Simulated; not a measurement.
# How long does CCSD(T) take for C3H5Si?

C3H5Si has 9 atoms, and is taken here with a charge of +1 and with spin multiplicity 1. A run at the CCSD(T)/def2-TZVPP level (205 basis functions) needed 59 s, on 2 threads of an Arm Neoverse V2. Every run below took under a minute.

Neighbour distances include: Si–C 1.72 Å, C–C 1.24 to 1.30 Å, Si–H 1.47 Å, C–H 1.07 Å. No bond of normal length joins C3H3Si and H2, which come within 2.44 Å. Single points, run with an electronic-structure code. Settings: def2-TZVPP (205 functions). Each run used 2 threads of an Arm Neoverse V2.
- PBE-D4: 2.6 s; energy −406.06665 hartree
- r²SCAN-D4: 4.2 s; energy −406.26676 hartree
- B3LYP-D4: 3.4 s; energy −406.40784 hartree
- PBE0-D4: 3.4 s; energy −406.09248 hartree, HOMO–LUMO gap 2.31 eV
- ωB97M-V: 24 s; energy −406.28269 hartree
- CCSD(T) (8 frozen orbitals): 59 s; energy −405.65121 hartree, correlation energy −0.62882 hartree

With matching settings and hardware, r²SCAN-D4 took about 1.6 times as long as PBE-D4, ωB97M-V about 9.0 times and CCSD(T) about 22 times.

The CCSD(T) run was launched with `dft run in.yaml --threads 2 --pin off --events-out ev --progress --plain --max-ram 4352MiB`.

Times are wall-clock times, each measured once on a host shared with other jobs, which makes it rough. The program was a development build of December 2026, and later builds may differ in speed. Unless noted, its times include a search for a lower state from other starts. Results belong to these settings; their convergence is not shown here.
